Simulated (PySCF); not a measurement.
# Timings for CH12OSi4: B97-2 and B3LYP

CH12OSi4 (SMILES [SiH3]OC([SiH3])([SiH3])[SiH3]) has 18 atoms, and is taken here as neutral and with spin multiplicity 1. A run at the B3LYP/def2-SVP level (160 basis functions) took 30 s in PySCF, on 1 thread of an Intel Xeon at 2.5 GHz.

Neighbour distances: Si–O 1.61 Å, Si–C 1.91 to 1.92 Å, C–O 1.44 Å, Si–H 1.46 to 1.47 Å. NMR calculation, computed with PySCF 2.14.0 (with in-house routines). Settings: pcSseg-1 (190 functions); density fitting; continuum solvent, dimethylsulfoxide. B97-2 took 82 s on 1 thread of an Intel Xeon at 2.5 GHz. Result: mean C shielding 135.7 ppm, mean H shielding 27.51 ppm, HOMO–LUMO gap 7.15 eV.

The geometry is the same as above. Single point, run with PySCF 2.14.0 (with in-house routines). Settings: def2-SVP (160 functions); density fitting; continuum solvent, dimethylsulfoxide. B3LYP took 30 s on 1 thread of an Intel Xeon at 2.5 GHz. Result: energy −1278.12949 hartree, HOMO–LUMO gap 7.09 eV, dipole 0.93 D.

Times are wall-clock times, each measured once on a host shared with other jobs, which makes it rough. The results hold for the settings shown, and need not be converged.
